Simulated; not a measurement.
# What r²SCAN and HSE06 cost for GeSi63C63

The system is a supercell of composition GeSi63C63. A run at the HSE06 level (127 atoms, 1×1×1 shifted k mesh) finished in 23 s, on one NVIDIA H100 GPU and 4 threads of an AMD EPYC 7R13 (Zen 3).

Cell: 127 atoms, edges of 12.388 Å, angles of 60°, 10.58 Å³ per atom. Single points with forces, run with an electronic-structure code. Settings: a 1×1×1 shifted k mesh; no spin polarisation. Each run used one NVIDIA H100 GPU and 4 threads of an AMD EPYC 7R13 (Zen 3).
- r²SCAN (plane waves to 500 eV with PAW (an earlier set)): 5.6 s; gap 0.20 eV, largest force 0.171 eV/Å
- HSE06 (plane waves to 420 eV with PAW (an earlier set)): 23 s; largest force 0.241 eV/Å

No cost ratio is given, since the runs differ in settings. At one k point in this cell, the results of HSE06 may be off.

Times are wall-clock times, each measured once on a shared host, where other jobs can slow it. Other jobs may have used the GPU too. The times of the program are those of a development build of December 2026. Gaps lie between the cell's highest filled and lowest empty level on the k mesh. The results hold for the settings shown, and need not be converged.
